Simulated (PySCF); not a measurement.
# What LDA and PBE0 cost for C4H10OSi

C4H10OSi (SMILES CCO[SiH]1CC1) has 16 atoms, and is taken here as neutral and with spin multiplicity 1. A TDDFT calculation at the PBE0/def2-SVPD level (207 basis functions) needed 26 s in PySCF, on 1 thread of an Arm Neoverse V2. Every run below took under a minute.

Neighbour distances include: Si–O 1.62 Å, Si–C 1.88 Å, C–O 1.40 Å, C–C 1.52 to 1.56 Å. TDDFT calculations with polarisability, computed with PySCF 2.14.0 (with in-house routines). Settings: density fitting. Hardware for each run: 1 thread of an Arm Neoverse V2.

| Method | Basis | Lowest singlet excitation (eV) | HOMO–LUMO gap (eV) | Wall time | Notes |
| --- | --- | --- | --- | --- | --- |
| LDA | ANO-RCC-VDZP (138 functions) | 4.89 | 4.85 | 49 s | 3 singlets and 5 triplets; Tamm–Dancoff |
| PBE0 | def2-SVPD (207 functions) | 5.86 | 7.04 | 26 s | 6 singlets and 2 triplets |

No cost ratio is given, since the runs differ in settings.

Times are wall-clock times, each measured once on a shared host, where other jobs can slow it. Results belong to these settings; their convergence is not shown here.
